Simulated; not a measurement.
# In15CO24 at 4 levels of theory: results, times and hardware

The system is a supercell of composition In15CO24 with a charge of −1 per cell. A run at the HSE06 level (40 atoms, 1×1×1 shifted k mesh) needed 50 s, on 8 threads of an Arm Neoverse V2, building on an earlier run. Every run below took under a minute.

Cell: 40 atoms, edges of 8.910 Å, angles of 109.5°, 13.61 Å³ per atom. Single points with forces, computed with an electronic-structure code. Settings: a 1×1×1 shifted k mesh; no spin polarisation. Hardware for each run: 8 threads of an Arm Neoverse V2.

| Method | Basis | Gap (eV) | Largest force (eV/Å) | Wall time | Notes |
| --- | --- | --- | --- | --- | --- |
| LDA | PAW (an earlier set), 420 eV | 2.61 | 0.716 | 4.2 s |  |
| PBE | PAW (an earlier set), 550 eV | 2.81 | 0.011 | 7.0 s |  |
| r²SCAN | PAW (an earlier set), 500 eV | 3.33 | 0.756 | 8.7 s |  |
| HSE06 | PAW (an earlier set), 420 eV | 4.39 | 1.580 | 50 s | started from an earlier run; also populations and analysis of states |

No ratio to PBE is drawn for r²SCAN or HSE06, since the runs differ in settings. From LDA to HSE06 the gap goes from 2.61 to 4.39 eV.

The HSE06 run was launched with `dft run input.yaml --threads 8 --pin off --max-ram 18841MiB --backend cpu --events-out ev --progress --plain --runs-dir out`.

Times are wall-clock times, each measured once on a shared host, where other jobs can slow it. The program was a development build of December 2026, and later builds may differ in speed. Gaps lie between the cell's highest filled and lowest empty level on the k mesh. The 1×1×1 mesh is coarse, and a denser one would cost more. Results belong to these settings; their convergence is not shown here.
